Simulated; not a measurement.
# What PBE and PBE0 cost for GeH2ClF3

GeH2ClF3 has 7 atoms, and is taken here as neutral and with spin multiplicity 1. A geometry optimisation at the PBE0/def2-SVP level (102 basis functions) finished in 8.1 s, on 2 threads of an AMD EPYC 9R45 (Zen 5). Every run below took under a minute.

Neighbour distances at the start: Ge–Cl 2.20 Å, Ge–F 1.71 to 1.72 Å, Ge–H 1.51 Å, F–H 0.92 Å. No bond of normal length joins GeHClF2 and HF, which come within 2.57 Å. Geometry optimisation, run with an electronic-structure code. Settings: def2-SVP (102 functions). PBE0 took 8.1 s on 2 threads of an AMD EPYC 9R45 (Zen 5). Result: energy −2836.70511 hartree, dipole 2.20 D.

Neighbour distances at the start: Ge–Cl 2.14 Å, Ge–F 1.73 to 1.74 Å, Ge–H 1.55 Å, F–H 0.93 Å. No bond of normal length joins GeHClF2 and HF, which come within 1.87 Å. Geometry optimisation, computed with an electronic-structure code. Settings: def2-SVP (102 functions). PBE-D4 took 48 s on 2 threads of an Arm Neoverse V1. Result: energy −2836.61789 hartree, dipole 1.96 D.

The PBE0 run was launched with `dft run input.yaml --threads 2 --pin off --max-ram 3072MiB --backend cpu --events-out ev --progress --plain --runs-dir out`.

Each time is the wall time of a single run on a shared host, where other jobs can slow it. The program was a development build of December 2026, and later builds may differ in speed. Unless noted, its times include a search for a lower state from other starts. The results hold for the settings shown, and need not be converged.
